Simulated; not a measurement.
# How long does r²SCAN take for C6H7FN2?

C6H7FN2 (SMILES CCc1cnnc(F)c1) has 16 atoms, and is taken here as neutral and with spin multiplicity 1. A run at the r²SCAN-D4/def2-SVP level (161 basis functions) took 1.6 s, on 4 threads of an AMD EPYC 9R14 (Zen 4).

Neighbour distances include: C–F 1.34 Å, N–N 1.30 Å, C–N 1.31 Å, C–C 1.38 to 1.53 Å. Single points, run with an electronic-structure code. Hardware for each run: 4 threads of an AMD EPYC 9R14 (Zen 4).

| Method | Basis | Energy (hartree) | Wall time | Notes |
| --- | --- | --- | --- | --- |
| r²SCAN-D4 | def2-SVP (161 functions) | −441.59325 | 1.6 s | no search from other starts |
| HF | STO-3G (52 functions) | −433.98105 | 0.24 s |  |

No cost ratio is given, since the runs differ in settings.

The r²SCAN-D4/def2-SVP run was launched with `dft run input.yaml --threads 4 --pin off --max-ram 7830MiB --events-out events.jsonl --progress --plain --runs-dir runs`.

Times are wall-clock times, each measured once on a host shared with other jobs, which makes it rough. The program was a development build of December 2026, and later builds may differ in speed. Unless noted, its times include a search for a lower state from other starts. Results belong to these settings; their convergence is not shown here.
